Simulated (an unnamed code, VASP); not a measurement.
# How long does HSE06 take for LiGa3?

The system is a crystal of composition LiGa3. A run at the HSE06 level (4 atoms, 6×6×6 k mesh) needed 10 min in the unnamed code, on 2 threads of an Arm Neoverse V1.

Cell: 4 atoms, space group Pm-3m, edges of 4.072 Å, angles of 90°, 16.87 Å³ per atom. Single points with forces and stress, run with the unnamed code. Settings: no spin polarisation.

| Method | Basis | k mesh | Gap (eV) | Pressure (GPa) | Wall time | Hardware | Notes |
| --- | --- | --- | --- | --- | --- | --- | --- |
| PBE | PAW, 420 eV | 10×10×10 | none | 0.0 | 62 s | 1 thread, Arm Neoverse V1 | also analysis of states |
| r²SCAN | PAW, 500 eV | 4×4×4 | none | −1.4 | 1.9 s | 2 threads, Arm Neoverse V2 |  |
| HSE06 | PAW, 420 eV | 6×6×6 | none | −0.8 | 10 min | 2 threads, Arm Neoverse V1 | also bands on a path, DOS, populations and fields on a grid |
| PBE0 | PAW, 420 eV | 6×6×6 | none | −0.9 | 74 s | 2 threads, Arm Neoverse V1 | also DOS, populations and fields on a grid |

No ratio to PBE is drawn for r²SCAN, HSE06 or PBE0, since the runs differ in hardware and settings.

The starting cell is the same as above. Relaxations of cell and atoms, computed with VASP 6.6.1. Settings: plane waves to 600 eV with PAW (Ga_d, Li_sv); a 10×10×10 k mesh; no spin polarisation.

| Method | Relaxed volume (Å³/atom) | Gap (eV) |
| --- | --- | --- |
| PBEsol | 15.88 | none |
| r²SCAN | 15.97 | none |

The cell relaxes to 15.97 Å³ per atom with r²SCAN, against 15.88 with PBEsol.

The HSE06 run was launched with `dft run input.yaml --threads 2 --pin off --max-ram 5120MiB --backend cpu --events-out ev --progress --plain --runs-dir out`.

Each time is the wall time of a single run on a shared host, where other jobs can slow it. The times of the unnamed code are those of a development build of December 2026. The results hold for the settings shown, and need not be converged.
